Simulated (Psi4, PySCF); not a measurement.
# C2H3O2: results and run times by method

C2H3O2 (SMILES CO[C]=O) has 7 atoms, and is taken here as neutral and with spin multiplicity 2. A run at the CCSD(T)/aug-cc-pVDZ level (119 basis functions) needed 4.3 min in PySCF, on 4 threads of an Intel Xeon Platinum 8488C (Sapphire Rapids).

Neighbour distances: C–O 1.19 to 1.46 Å, C–H 1.08 to 1.09 Å. Single points, run with PySCF 2.14.0. Settings: unrestricted. Each run used 4 threads of an Intel Xeon Platinum 8488C (Sapphire Rapids).

| Method | Basis | Energy (hartree) | Correlation energy (hartree) | Dipole (D) | Wall time |
| --- | --- | --- | --- | --- | --- |
| PBE | def2-TZVPD (181 functions) | −228.24329 | – | 2.68 | 10 s |
| B3LYP | aug-cc-pVTZ (253 functions) | −228.49358 | – | 2.75 | 30 s |
| PBE0 | def2-TZVPD (181 functions) | −228.24123 | – | 2.74 | 14 s |
| MP2 | aug-cc-pVTZ (253 functions) | −228.09299 | −0.84723 | – | 46 s |
| CCSD(T) | aug-cc-pVDZ (119 functions) | −227.89212 | −0.70393 | – | 4.3 min |

With matching settings and hardware, PBE0/def2-TZVPD took about 1.4 times as long as PBE/def2-TZVPD. No ratio to PBE/def2-TZVPD is drawn for B3LYP/aug-cc-pVTZ, MP2/aug-cc-pVTZ or CCSD(T)/aug-cc-pVDZ, since the runs differ in settings.

Another geometry was used too. Neighbour distances: C–O 1.18 to 1.45 Å, C–H 1.09 Å. Single points, computed with Psi4 1.11. Settings: 6-311+G** (106 functions); unrestricted.

| Method | Energy (hartree) | Dipole (D) | Hardware | Notes |
| --- | --- | --- | --- | --- |
| ωB97X | −228.40585 | 2.81 | 1 thread, Intel Xeon Platinum 8488C (Sapphire Rapids) | also forces |
| B2PLYP | −228.26949 | – | 1 thread, Intel Xeon 6975P-C (Granite Rapids) | 4 frozen orbitals; density fitting for correlation |

The CCSD(T)/aug-cc-pVDZ run was launched with `OMP_NUM_THREADS=4 python job.py`.

Times are wall-clock times, each measured once on a shared host, where other jobs can slow it. The results hold for the settings shown, and need not be converged.
